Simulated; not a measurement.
The cost of calculations on C2H10AlB

C2H10AlB has 14 atoms, and is taken here as neutral and with spin multiplicity 1. A run at the CCSD(T)/def2-TZVPP level (275 basis functions) took 8.0 min, on 4 threads of an Arm Neoverse V2, building on an earlier run. Every run below took under ten minutes.

Neighbour distances include: Al–C 1.95 Å, Al–B 2.19 Å, Al–H 1.77 Å, C–H 1.10 Å. Single points, run with an electronic-structure code. Settings: no search from other starts. Each run used 4 threads of an Arm Neoverse V2.

Method     Basis                       Energy (hartree)  Correlation energy (hartree)  HOMO–LUMO gap (eV)  Wall time  Notes
PBE-D4     def2-TZVP (190 functions)   −349.26551        –                             5.59                1.2 s      started from an earlier run
r²SCAN-D4  def2-TZVP (190 functions)   −349.47328        –                             6.21                2.5 s      started from an earlier run
HF         STO-3G (34 functions)       −344.05006        –                             17.95               0.10 s
B3LYP-D4   def2-TZVP (190 functions)   −349.62484        –                             7.30                1.7 s      started from an earlier run
BHLYP-D4   def2-TZVP (190 functions)   −349.51008        –                             9.78                1.6 s      started from an earlier run
HSE06-D4   def2-TZVP (190 functions)   −349.30396        –                             6.93                1.6 s      started from an earlier run
B2PLYP     def2-TZVP (190 functions)   −349.32858        –                             –                   2.7 s      8 frozen orbitals; started from an earlier run
MP2        def2-TZVP (190 functions)   −348.76941        −0.56140                      –                   1.5 s      8 frozen orbitals; started from an earlier run
RPA@PBE    def2-TZVP (190 functions)   −349.18314        −1.01647                      –                   3.4 s      8 frozen orbitals; started from an earlier run
CCSD(T)    def2-TZVPP (275 functions)  −348.88185        −0.67075                      –                   8.0 min    8 frozen orbitals; started from an earlier run

No ratio to PBE-D4/def2-TZVP is drawn for the higher levels, because of different settings or a start from an earlier run.

Neighbour distances at the start include: Al–C 1.98 Å, Al–B 2.25 Å, Al–H 1.77 Å, C–H 1.10 Å. Geometry optimisations, computed with an electronic-structure code. Settings: def2-SVP (110 functions); no search from other starts.

Method     Energy (hartree)  HOMO–LUMO gap (eV)  Dipole (D)  Wall time  Hardware
r²SCAN-D4  −349.26838        6.22                2.00        14 s       4 threads, Arm Neoverse V2
B3LYP-D4   −349.41302        7.28                2.04        29 s       2 threads, Arm Neoverse V1

No ratio is drawn from the two times, since the runs differ in hardware.

The CCSD(T)/def2-TZVPP run was launched with:
    dft run in.yaml --threads 4 --pin off --events-out ev --progress --plain --max-ram 3916MiB

Times are wall-clock times, each measured once on a host shared with other jobs, which makes it rough. The times of the program are those of a development build of December 2026. The results hold for the settings shown, and need not be converged.
